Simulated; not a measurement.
# Timings for AlPH5Br: PBE, CCSD(T) and more

AlPH5Br has 8 atoms, and is taken here as neutral and with spin multiplicity 1. A run at the CCSD(T)/def2-TZVPP level (202 basis functions) needed 72 s, on 4 threads of an Intel Xeon at 2.5 GHz. Every run below took under five minutes.

Neighbour distances include: Al–Br 2.72 Å, Al–P 2.38 Å, Br–H 1.51 Å, P–H 1.42 Å. The geometry comes from a search for a transition state. Single points, computed with an electronic-structure code. Each one ran with 4 threads of an Intel Xeon at 2.5 GHz.

| Method | Basis | Energy (hartree) | Correlation energy (hartree) | HOMO–LUMO gap (eV) | Wall time | Notes |
| --- | --- | --- | --- | --- | --- | --- |
| BLYP-D4 | def2-TZVPP (202 functions) | −3160.98084 | – | – | 4.9 s |  |
| PBE-D4 | def2-TZVPP (202 functions) | −3160.26862 | – | – | 4.6 s |  |
| B97M-V | def2-TZVPP (202 functions) | −3160.34996 | – | – | 14 s |  |
| r²SCAN-D4 | def2-TZVPP (202 functions) | −3160.88512 | – | – | 7.5 s |  |
| HF | STO-3G (41 functions) | −3123.44772 | – | – | 0.51 s |  |
| B3LYP-D4 | def2-TZVPP (202 functions) | −3161.04026 | – | – | 7.0 s |  |
| PBE0-D4 | def2-TZVPP (202 functions) | −3160.41237 | – | 6.40 | 7.0 s |  |
| ωB97M-V | def2-TZVPP (202 functions) | −3160.74932 | – | – | 13 s |  |
| B2PLYP | def2-TZVPP (202 functions) | −3160.31778 | – | – | 11 s | 19 frozen orbitals |
| MP2 | def2-QZVPP (379 functions) | −3158.93811 | −0.89051 | – | 35 s | 19 frozen orbitals |
| RPA@PBE | def2-TZVPP (202 functions) | −3158.87984 | −0.94859 | – | 8.0 s | 19 frozen orbitals |
| CCSD(T) | def2-TZVPP (202 functions) | −3158.60039 | −0.61943 | – | 72 s | 19 frozen orbitals |

On like hardware and at like settings, B2PLYP/def2-TZVPP took about 2.4 times as long as PBE-D4/def2-TZVPP, RPA@PBE/def2-TZVPP about 1.7 times and CCSD(T)/def2-TZVPP about 16 times. No ratio to PBE-D4/def2-TZVPP is drawn for MP2/def2-QZVPP, since the runs differ in settings.

The CCSD(T)/def2-TZVPP run was launched with `dft run in.yaml --threads 4 --pin off --events-out ev --progress --plain --max-ram 9574MiB`.

Each time is the wall time of a single run on a host shared with other jobs, which makes it rough. The program was a development build of December 2026, and later builds may differ in speed. Unless noted, its times include a search for a lower state from other starts. Results belong to these settings; their convergence is not shown here.
